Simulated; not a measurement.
# The cost of calculations on C3H4BFO

C3H4BFO (SMILES C=C1OB1CF) has 10 atoms, and is taken here as neutral and with spin multiplicity 1. A run at the CCSD(T)/def2-TZVPP level (242 basis functions) needed 2.0 min, on 4 threads of an Arm Neoverse V2. Every run below took under five minutes.

Neighbour distances include: C–F 1.38 Å, C–O 1.44 Å, B–O 1.36 Å, C–C 1.31 Å. Single points, computed with an electronic-structure code. Hardware for each run: 4 threads of an Arm Neoverse V2.

| Method | Basis | Energy (hartree) | Correlation energy (hartree) | HOMO–LUMO gap (eV) | Dipole (D) | Wall time | Notes |
| --- | --- | --- | --- | --- | --- | --- | --- |
| LDA | def2-TZVPP (242 functions) | −314.20302 | – | 4.06 | – | 1.0 s |  |
| revPBE-D4 | def2-TZVPP (242 functions) | −316.65616 | – | 4.15 | – | 1.6 s |  |
| B97M-V | def2-TZVPP (242 functions) | −316.68752 | – | 4.62 | – | 6.5 s |  |
| r²SCAN-D4 | def2-TZVPP (242 functions) | −316.56589 | – | 4.55 | 0.80 | 3.4 s | also forces |
| HSE06-D4 | def2-TZVPP (242 functions) | −316.36492 | – | 5.47 | – | 2.3 s |  |
| PBE0-D4 | def2-TZVPP (242 functions) | −316.38087 | – | 6.26 | – | 2.0 s |  |
| r²SCANh-D4 | def2-TZVPP (242 functions) | −316.54820 | – | 5.35 | – | 3.6 s |  |
| PBE-QIDH | def2-TZVPP (242 functions) | −316.32370 | – | – | – | 4.0 s | 6 frozen orbitals |
| MP2 | def2-QZVPP (462 functions) | −316.14331 | −1.12973 | – | – | 18 s | 6 frozen orbitals |
| RPA@PBE | def2-TZVPP (242 functions) | −316.58891 | −1.65378 | – | – | 3.8 s | 6 frozen orbitals |
| CCSD(T) | def2-TZVPP (242 functions) | −316.12104 | −1.12134 | – | – | 2.0 min | 6 frozen orbitals |

With matching settings and hardware, PBE-QIDH/def2-TZVPP took about 4.0 times as long as LDA/def2-TZVPP, RPA@PBE/def2-TZVPP about 3.8 times and CCSD(T)/def2-TZVPP about 120 times. No ratio to LDA/def2-TZVPP is drawn for r²SCAN-D4/def2-TZVPP or MP2/def2-QZVPP, since the runs differ in settings.

The CCSD(T)/def2-TZVPP run was launched with `dft run in.yaml --threads 4 --pin off --events-out ev --progress --plain --max-ram 10444MiB`.

Times are wall-clock times, each measured once on a shared host, where other jobs can slow it. The times of the program are those of a development build of December 2026. Unless noted, its times include a search for a lower state from other starts. Results belong to these settings; their convergence is not shown here.
